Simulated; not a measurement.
GaB2H6O2 at 2 levels of theory: results, times and hardware

GaB2H6O2 (SMILES BO[BH][GaH][OH2+]) has 11 atoms, and is taken here with a charge of +1 and with spin multiplicity 1. A run at the r²SCAN-D4/def2-SVP level (118 basis functions) took 2.1 s, on 2 threads of an Arm Neoverse V2. Every run below took under ten seconds.

Neighbour distances include: Ga–O 2.22 Å, Ga–B 2.23 Å, B–O 1.26 to 1.31 Å, Ga–H 1.64 Å. Single points, run with an electronic-structure code. Each run used 2 threads of an Arm Neoverse V2.

Method     Basis                     Energy (hartree)  HOMO–LUMO gap (eV)  Wall time  Notes
r²SCAN-D4  def2-SVP (118 functions)  −2127.88422       4.41                2.1 s      no search from other starts
HF         STO-3G (44 functions)     −2100.69637       –                   0.36 s

No cost ratio is given, since the runs differ in settings.

The r²SCAN-D4/def2-SVP run was launched with:
    dft run input.yaml --threads 2 --pin off --max-ram 4350MiB --events-out events.jsonl --progress --plain --runs-dir runs

Each time is the wall time of a single run on a host shared with other jobs, which makes it rough. The program was a development build of December 2026, and later builds may differ in speed. Unless noted, its times include a search for a lower state from other starts. Results belong to these settings; their convergence is not shown here.
